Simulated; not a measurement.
# How long does r²SCAN take for C2H3AlBNa?

C2H3AlBNa has 8 atoms, and is taken here as neutral and with spin multiplicity 1. A run at the r²SCAN-D4/def2-SVP level (90 basis functions) finished in 3.9 s, on 1 thread of an Arm Neoverse V1. Every run below took under ten seconds.

Neighbour distances include: Na–Al 2.71 Å, Al–C 2.00 Å, Na–C 2.55 to 2.91 Å, C–C 1.25 Å. Single points, run with an electronic-structure code. Hardware for each run: 1 thread of an Arm Neoverse V1.
- r²SCAN-D4 (def2-SVP, 90 functions; no search from other starts): 3.9 s; energy −507.13269 hartree
- HF (STO-3G, 36 functions): 0.28 s; energy −499.56779 hartree

No cost ratio is given, since the runs differ in settings.

The r²SCAN-D4/def2-SVP run was launched with `dft run input.yaml --threads 1 --pin off --max-ram 2610MiB --events-out events.jsonl --progress --plain --runs-dir runs`.

Times are wall-clock times, each measured once on a shared host, where other jobs can slow it. The program was a development build of December 2026, and later builds may differ in speed. Unless noted, its times include a search for a lower state from other starts. The results hold for the settings shown, and need not be converged.
